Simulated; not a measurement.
# How long does CCSD(T) take for CH9O2PSi3?

CH9O2PSi3 has 16 atoms, and is taken here as neutral and with spin multiplicity 1. A run at the CCSD(T)/def2-SVP level (159 basis functions) took 39 s, on 4 threads of an Arm Neoverse V1. Every run below took under a minute.

Neighbour distances include: Si–P 2.30 to 2.32 Å, Si–Si 2.66 Å, Si–O 1.65 to 1.70 Å, Si–C 1.86 Å. Single points, computed with an electronic-structure code. Each one ran with 4 threads of an Arm Neoverse V1.
- PBE0 (def2-SVPD, 234 functions; also forces): 11 s; energy −1402.77180 hartree, HOMO–LUMO gap 6.84 eV, dipole 0.93 D
- MP2 (def2-TZVPP, 387 functions; 23 frozen orbitals): 16 s; energy −1401.87022 hartree, correlation energy −1.15592 hartree
- CCSD(T) (def2-SVP, 159 functions; 23 frozen orbitals): 39 s; energy −1401.04967 hartree, correlation energy −1.01600 hartree

No ratio to PBE0/def2-SVPD is drawn for MP2/def2-TZVPP or CCSD(T)/def2-SVP, since the runs differ in settings.

Another geometry was used too. Neighbour distances include: Si–P 2.26 to 2.27 Å, Si–Si 2.65 Å, Si–O 1.61 to 1.66 Å, Si–C 1.89 Å. Single point, computed with an electronic-structure code. Settings: def2-SVP (159 functions); no search from other starts. r²SCAN-D4 took 2.9 s on 4 threads of an Arm Neoverse V1. Result: energy −1403.24550 hartree.

The CCSD(T)/def2-SVP run was launched with `dft run input.yaml --threads 4 --pin off --max-ram 7830MiB --events-out events.jsonl --progress --plain --runs-dir runs`.

Times are wall-clock times, each measured once on a shared host, where other jobs can slow it. The program was a development build of December 2026, and later builds may differ in speed. Unless noted, its times include a search for a lower state from other starts. Results belong to these settings; their convergence is not shown here.
